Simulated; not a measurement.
# C2H9InO: results and run times by method

C2H9InO has 13 atoms, and is taken here as neutral and with spin multiplicity 1. A geometry optimisation at the PBE0-D4/def2-SVP level (113 basis functions) took 1.8 min, on 4 threads of an Arm Neoverse N1. Every run below took under five minutes.

Neighbour distances at the start include: In–O 2.06 Å, In–C 2.15 to 2.16 Å, O–H 0.97 Å, C–H 1.10 Å. No bond of normal length joins C2H7InO and H2, which come within 2.27 Å. Geometry optimisation, run with an electronic-structure code. Settings: def2-SVP (113 functions); unrestricted; core potential. PBE0-D4 took 1.8 min on 4 threads of an Arm Neoverse N1. Result: energy −346.65330 hartree, dipole 2.70 D.

Neighbour distances at the start include: In–O 2.07 Å, In–C 2.17 to 2.18 Å, O–H 0.97 Å, C–H 1.10 Å. No bond of normal length joins C2H7InO and H2, which come within 2.27 Å. Geometry optimisation, computed with an electronic-structure code. Settings: def2-SVP (113 functions); core potential. B3LYP-D4 took 55 s on 2 threads of an Arm Neoverse V1. Result: energy −346.91990 hartree, dipole 2.66 D.

The PBE0-D4 run was launched with `dft run input.yaml --threads 4 --pin off --max-ram 5120MiB --backend cpu --events-out ev --progress --plain --runs-dir out`.

Each time is the wall time of a single run on a host shared with other jobs, which makes it rough. The times of the program are those of a development build of December 2026. Unless noted, its times include a search for a lower state from other starts. Results belong to these settings; their convergence is not shown here.
